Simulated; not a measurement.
# What r²SCAN and CCSD(T) cost for CH2AgN

CH2AgN (SMILES C#[N+][AgH-]) has 5 atoms, and is taken here as neutral and with spin multiplicity 1. A run at the CCSD(T)/def2-TZVPP level (146 basis functions) finished in 12 s, on 1 thread of an Arm Neoverse V2.

Neighbour distances: Ag–N 2.18 Å, C–N 1.15 Å, Ag–H 1.62 Å, C–H 1.08 Å. Single points, computed with an electronic-structure code. Settings: core potential. Hardware for each run: 1 thread of an Arm Neoverse V2.

| Method | Basis | Energy (hartree) | Correlation energy (hartree) | HOMO–LUMO gap (eV) | Dipole (D) | Wall time | Notes |
| --- | --- | --- | --- | --- | --- | --- | --- |
| PBE0 | def2-TZVPD (132 functions) | −240.92395 | – | 4.66 | 7.89 | 2.9 s | also forces |
| CCSD(T) | def2-TZVPP (146 functions) | −240.65119 | −1.06412 | – | – | 12 s | 2 frozen orbitals |

No cost ratio is given, since the runs differ in settings.

Another geometry was used too. Neighbour distances: Ag–N 1.98 Å, C–N 1.15 Å, Ag–H 1.55 Å, C–H 1.06 Å. Single point, computed with an electronic-structure code. Settings: def2-SVP (69 functions); no search from other starts; core potential. r²SCAN-D4 took 1.4 s on 1 thread of an Arm Neoverse V2. Result: energy −240.88547 hartree.

The CCSD(T)/def2-TZVPP run was launched with `dft run input.yaml --threads 1 --pin off --max-ram 2610MiB --events-out events.jsonl --progress --plain --runs-dir runs`.

Each time is the wall time of a single run on a host shared with other jobs, which makes it rough. The program was a development build of December 2026, and later builds may differ in speed. Unless noted, its times include a search for a lower state from other starts. Results belong to these settings; their convergence is not shown here.
